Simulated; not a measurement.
What r²SCAN and CCSD(T) cost for C4H5F2N

C4H5F2N (SMILES CC(C#N)C(F)F) has 12 atoms, and is taken here as neutral and with spin multiplicity 1. A run at the CCSD(T)/def2-SVP level (123 basis functions) finished in 23 s, on 2 threads of an Intel Xeon at 2.7 GHz. Every run below took under a minute.

Neighbour distances: C–F 1.35 to 1.36 Å, C–N 1.16 Å, C–C 1.47 to 1.54 Å, C–H 1.10 Å. Single points, run with an electronic-structure code. Hardware for each run: 2 threads of an Intel Xeon at 2.7 GHz.

Method   Basis                       Energy (hartree)  Correlation energy (hartree)  Wall time  Notes
MP2      def2-TZVPP (287 functions)  −409.21065        −1.33768                      13 s       7 frozen orbitals
CCSD(T)  def2-SVP (123 functions)    −408.52058        −1.13377                      23 s       7 frozen orbitals

No cost ratio is given, since the runs differ in settings.

Another geometry was used too. Neighbour distances: C–F 1.35 Å, C–N 1.14 Å, C–C 1.45 to 1.53 Å, C–H 1.09 to 1.10 Å. Single point, run with an electronic-structure code. Settings: def2-SVP (123 functions); no search from other starts. r²SCAN-D4 took 1.9 s on 2 threads of an Intel Xeon at 2.7 GHz. Result: energy −409.33513 hartree.

The CCSD(T)/def2-SVP run was launched with:
    dft run input.yaml --threads 2 --pin off --max-ram 4350MiB --events-out events.jsonl --progress --plain --runs-dir runs

Times are wall-clock times, each measured once on a shared host, where other jobs can slow it. The times of the program are those of a development build of December 2026. Unless noted, its times include a search for a lower state from other starts. The results hold for the settings shown, and need not be converged.
